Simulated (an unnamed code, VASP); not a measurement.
# The cost of calculations on In5Al3As8

The system is a periodic cell of composition In5Al3As8. A run at the HSE06 level (64 atoms, 1×1×1 shifted k mesh) needed 20 min in VASP, with 4 MPI ranks on an AMD EPYC 9R14 (Zen 4).

Cell: 64 atoms, space group P1, edges of 11.851 Å, angles of 90°, 26.01 Å³ per atom. Single points with forces and stress, run with VASP 6.6.1. Settings: a 1×1×1 shifted k mesh; no spin polarisation; symmetry off.

| Method | Basis | Gap (eV) | Pressure (GPa) | Largest force (eV/Å) | Wall time | Hardware | Notes |
| --- | --- | --- | --- | --- | --- | --- | --- |
| PBEsol | PAW (Al, As, In_d), 500 eV | 1.43 | 0.1 | 0.023 | 16 min | 1 MPI rank, Intel Xeon Platinum 8259CL (Cascade Lake) |  |
| HSE06 | PAW (Al, As, In_d), 400 eV | 2.27 | 0.3 | 0.053 | 20 min | 4 MPI ranks, AMD EPYC 9R14 (Zen 4) | PRECFOCK = Fast |

No cost ratio is given, since the runs differ in hardware and settings. The time of HSE06 includes a first step with PBE, which took 3.2 min.

The cell is the same as above. Single point with forces, populations, fields on a grid and analysis of states, run with the unnamed code. Settings: plane waves to 420 eV with PAW; a 1×1×1 shifted k mesh; no spin polarisation; symmetry off. HSE06 result: gap 2.27 eV, largest force 0.047 eV/Å.

Each step of the HSE06 (VASP) run was launched with `mpirun -np 4 vasp_std > vasp.out`.

Times are wall-clock times, each measured once on a shared host, where other jobs can slow it. Gaps are read on the k mesh, which can miss the band edges. The results hold for the settings shown, and need not be converged.
